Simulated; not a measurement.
# What HF and r²SCAN cost for CH2BNa

CH2BNa (SMILES C=[B][Na]) has 5 atoms, and is taken here as neutral and with spin multiplicity 3, which need not be its ground state. A run at the r²SCAN-D4/def2-SVP level (53 basis functions) took 1.9 s, on 1 thread of an Arm Neoverse V2. Every run below took under ten seconds.

Neighbour distances: Na–B 2.97 Å, B–C 1.40 Å, C–H 1.09 Å. Single points, computed with an electronic-structure code. Settings: unrestricted. Hardware for each run: 1 thread of an Arm Neoverse V2.
- r²SCAN-D4 (def2-SVP, 53 functions; no search from other starts): 1.9 s; energy −226.10749 hartree
- HF (STO-3G, 21 functions): 0.10 s; energy −222.52469 hartree

No cost ratio is given, since the runs differ in settings. ⟨S²⟩ of the unrestricted determinant reaches 2.31, against 2.00 for a pure spin state.

The r²SCAN-D4/def2-SVP run was launched with `dft run input.yaml --threads 1 --pin off --max-ram 2610MiB --events-out events.jsonl --progress --plain --runs-dir runs`.

Times are wall-clock times, each measured once on a host shared with other jobs, which makes it rough. The program was a development build of December 2026, and later builds may differ in speed. Unless noted, its times include a search for a lower state from other starts. Results belong to these settings; their convergence is not shown here.
